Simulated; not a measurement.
# What PBE and RPA@PBE cost for MnBr2

MnBr2 has 3 atoms, and is taken here as neutral and with spin multiplicity 4, which need not be its ground state. A run at the RPA@PBE/def2-TZVP level (141 basis functions) finished in 29 s, on 4 threads of an Arm Neoverse V2, building on an earlier run.

Neighbour distances: Mn–Br 2.31 Å. Single points, computed with an electronic-structure code. Settings: unrestricted; no search from other starts. Hardware for each run: 4 threads of an Arm Neoverse V2.

| Method | Basis | Energy (hartree) | Correlation energy (hartree) | Wall time | Notes |
| --- | --- | --- | --- | --- | --- |
| BLYP-D4 | def2-TZVP (141 functions) | −6299.51066 | – | 28 s | started from an earlier run |
| PBE-D4 | def2-TZVP (141 functions) | −6298.39587 | – | 24 s | started from an earlier run |
| r²SCAN-D4 | def2-TZVP (141 functions) | −6299.35079 | – | 26 s | started from an earlier run |
| HF | 6-31G (81 functions) | −6293.85842 | – | 2.7 s |  |
| BHLYP-D4 | def2-TZVP (141 functions) | −6299.36147 | – | 11 s | started from an earlier run |
| HSE06-D4 | def2-TZVP (141 functions) | −6298.59034 | – | 24 s | started from an earlier run |
| PBE0-D4 | def2-TZVP (141 functions) | −6298.58819 | – | 60 s | started from an earlier run |
| PBE-QIDH | def2-TZVP (141 functions) | −6297.80414 | – | 98 s | 23 frozen orbitals; started from an earlier run |
| MP2 | def2-TZVP (141 functions) | −6295.64414 | −0.90799 | 54 s | 23 frozen orbitals; started from an earlier run |
| RPA@PBE | def2-TZVP (141 functions) | −6296.03838 | −1.43727 | 29 s | 23 frozen orbitals; started from an earlier run |

No ratio to PBE-D4/def2-TZVP is drawn for the higher levels, because of a start from an earlier run. ⟨S²⟩ of the unrestricted determinant reaches 4.76, against 3.75 for a pure spin state.

The RPA@PBE/def2-TZVP run was launched with `dft run in.yaml --threads 4 --pin off --events-out ev --progress --plain --max-ram 3916MiB`.

Times are wall-clock times, each measured once on a host shared with other jobs, which makes it rough. The program was a development build of December 2026, and later builds may differ in speed. The results hold for the settings shown, and need not be converged.
